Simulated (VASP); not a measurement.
# How long does r²SCAN take for TcB?

The system is a crystal of composition TcB. A run at the r²SCAN level (4 atoms, 10×10×5 k mesh) needed 84 s in VASP, with 1 MPI rank on an AMD EPYC (Zen 5). Every run below took under five minutes.

Cell: 4 atoms, space group P6_3/mmc, edges of 2.875, 2.875 and 5.946 Å, angles of 90°, 90° and 120°, 10.64 Å³ per atom. Single points with forces and stress, run with VASP 6.6.1. Settings: no spin polarisation.
- PBE (plane waves to 520 eV with PAW (B, Tc_pv); 11×11×5 mesh; also fields on a grid): 25 s with 1 MPI rank on an Intel Xeon Platinum 8488C (Sapphire Rapids); no gap, pressure −2.1 GPa
- PBEsol (plane waves to 500 eV with PAW (B, Tc_pv); 19×19×8 mesh; also fields on a grid): 2.3 min with 1 MPI rank on an AMD EPYC 7R13 (Zen 3); no gap, pressure −9.3 GPa
- r²SCAN (plane waves to 550 eV with PAW (B, Tc_pv); 10×10×5 mesh): 84 s with 1 MPI rank on an AMD EPYC (Zen 5); no gap, pressure −4.3 GPa

No ratio to PBE is drawn for r²SCAN, since the runs differ in hardware and settings. The time of r²SCAN includes a first step with PBE, which took 19 s.

The starting cell is the same as above. Relaxation of cell and atoms, run with VASP 6.6.1. Settings: plane waves to 600 eV with PAW (B, Tc_pv); an 8×8×4 k mesh; no spin polarisation. r²SCAN took 2.6 min with 1 MPI rank on an Intel Xeon 6975P-C (Granite Rapids). Result: relaxed volume 10.51 Å³/atom, no gap.

The time of r²SCAN includes a first step with PBE, which took 13 s. A busy host probably lengthened the run of r²SCAN.

Each step of the r²SCAN (single point) run was launched with `mpirun -np 1 vasp_std > vasp.out`.

Each time is the wall time of a single run on a host shared with other jobs, which makes it rough. The results hold for the settings shown, and need not be converged.
